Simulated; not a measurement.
# Timings for Si16BiN24: PBEsol and HSE06

The system is a supercell of composition Si16BiN24. A run at the HSE06 level (41 atoms, 1×1×1 shifted k mesh) needed 2.1 min, on 7 threads of an Arm Neoverse V2. Every run below took under five minutes.

Starting cell: 41 atoms, edges of 7.625, 7.625 and 8.731 Å, angles of 90°, 90° and 120°, 10.72 Å³ per atom. Relaxation of the atoms, run with an electronic-structure code. Further output: populations. Settings: plane waves to 420 eV with PAW; a 1×1×1 shifted k mesh; spin-polarised; symmetry off. PBEsol took 78 s on 7 threads of an Arm Neoverse V2. Result: gap 0.44 eV, net moment 1.00 μB.

Cell: 41 atoms, edges of 7.625, 7.625 and 8.731 Å, angles of 90°, 90° and 120°, 10.72 Å³ per atom. Its atoms' positions may differ from those above. Single point with forces, populations and analysis of states, run with an electronic-structure code. Settings: plane waves to 420 eV with PAW; a 1×1×1 shifted k mesh; spin-polarised; symmetry off. HSE06 took 2.1 min on 7 threads of an Arm Neoverse V2. Result: gap 2.04 eV, largest force 0.794 eV/Å, net moment 1.00 μB.

The forces show that the atoms are well away from equilibrium.

The HSE06 run was launched with `dft run in.yaml --threads 7 --pin off --max-ram 13300MiB --runs-dir r --events-out ev --progress --plain`.

Times are wall-clock times, each measured once on a host shared with other jobs, which makes it rough. The times of the program are those of a development build of December 2026. With spin, its times can include a search for a lower state. Gaps lie between the cell's highest filled and lowest empty level on the k mesh. The 1×1×1 mesh is coarse, and a denser one would cost more. Some runs may not have reached the lowest state. Results belong to these settings; their convergence is not shown here.
